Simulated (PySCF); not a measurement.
# What B3LYP and PBE0 cost for C5H10GeSi

C5H10GeSi (SMILES C=C(C)[SiH2]C#[C][GeH3]) has 17 atoms, and is taken here as neutral and with spin multiplicity 1. A TDDFT calculation at the PBE0/def2-SVPD level (242 basis functions) finished in 70 s in PySCF, on 1 thread of an Intel Xeon Platinum 8259CL (Cascade Lake). Every run below took under five minutes.

Neighbour distances include: Ge–C 1.89 Å, Si–C 1.85 to 1.89 Å, C–C 1.21 to 1.50 Å, Ge–H 1.49 Å. TDDFT calculations with polarisability, computed with PySCF 2.14.0 (with in-house routines). Settings: density fitting.

| Method | Basis | Lowest singlet excitation (eV) | HOMO–LUMO gap (eV) | Wall time | Hardware | Notes |
| --- | --- | --- | --- | --- | --- | --- |
| B3LYP | 6-31G (105 functions) | 6.00 | 7.12 | 21 s | 1 thread, Intel Xeon 6975P-C (Granite Rapids) | 1 singlet and 5 triplets; also fields on a grid |
| PBE0 | def2-SVPD (242 functions) | 5.77 | 7.24 | 70 s | 1 thread, Intel Xeon Platinum 8259CL (Cascade Lake) | 6 singlets and 2 triplets |

No cost ratio is given, since the runs differ in hardware and settings.

Each time is the wall time of a single run on a host shared with other jobs, which makes it rough. Results belong to these settings; their convergence is not shown here.
